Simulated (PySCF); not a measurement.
Hg2H5 at 4 levels of theory: results, times and hardware

Hg2H5 has 7 atoms, and is taken here with a charge of −1 and with spin multiplicity 1. A run at the CAM-B3LYP level (89 basis functions) needed 8.6 s in PySCF, on 2 threads of an Intel Xeon Platinum 8259CL (Cascade Lake), building on an earlier run.

Neighbour distances: Hg–H 1.70 Å. No bond of normal length joins HgH2, HgH2 and H, which come within 2.05 Å. Single points with forces, run with PySCF 2.14.0. Settings: Hg def2-SVP with ECP60, H def2-SVP (89 functions); density fitting; started from an earlier run. Each run used 2 threads of an Intel Xeon Platinum 8259CL (Cascade Lake).

Method     Energy (hartree)  HOMO–LUMO gap (eV)  Wall time
r²SCAN     −310.02672        3.79                12 s
HF         −307.81762        9.71                2.5 s
CAM-B3LYP  −309.80683        6.87                8.6 s
ωB97X      −309.95453        8.64                9.8 s

No ratio to r²SCAN is drawn for CAM-B3LYP or ωB97X, because of a start from an earlier run.

The CAM-B3LYP run was launched with:
    OMP_NUM_THREADS=2 python run.py

Times are wall-clock times, each measured once on a shared host, where other jobs can slow it. Results belong to these settings; their convergence is not shown here.
